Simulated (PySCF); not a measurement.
How long does PBE0 take for C5H9NO?

C5H9NO (SMILES CC(=O)NC1CC1) has 16 atoms, and is taken here as neutral and with spin multiplicity 1. A TDDFT calculation at the PBE0/def2-SVPD level (215 basis functions) took 29 s in PySCF, on 1 thread of an Arm Neoverse V1.

Neighbour distances include: C–O 1.21 Å, C–N 1.36 to 1.43 Å, C–C 1.50 to 1.52 Å, N–H 1.01 Å. TDDFT calculations with polarisability, run with PySCF 2.14.0 (with in-house routines). Settings: density fitting. Each run used 1 thread of an Arm Neoverse V1.

Method   Basis                      Lowest singlet excitation (eV)  HOMO–LUMO gap (eV)  Wall time  Notes
HCTH407  cc-pVDZ (143 functions)    5.67                            5.45                21 s       1 singlet and 2 triplets; Tamm–Dancoff
PBE0     def2-SVPD (215 functions)  5.83                            7.38                29 s       6 singlets and 2 triplets

No cost ratio is given, since the runs differ in settings.

Times are wall-clock times, each measured once on a host shared with other jobs, which makes it rough. The results hold for the settings shown, and need not be converged.
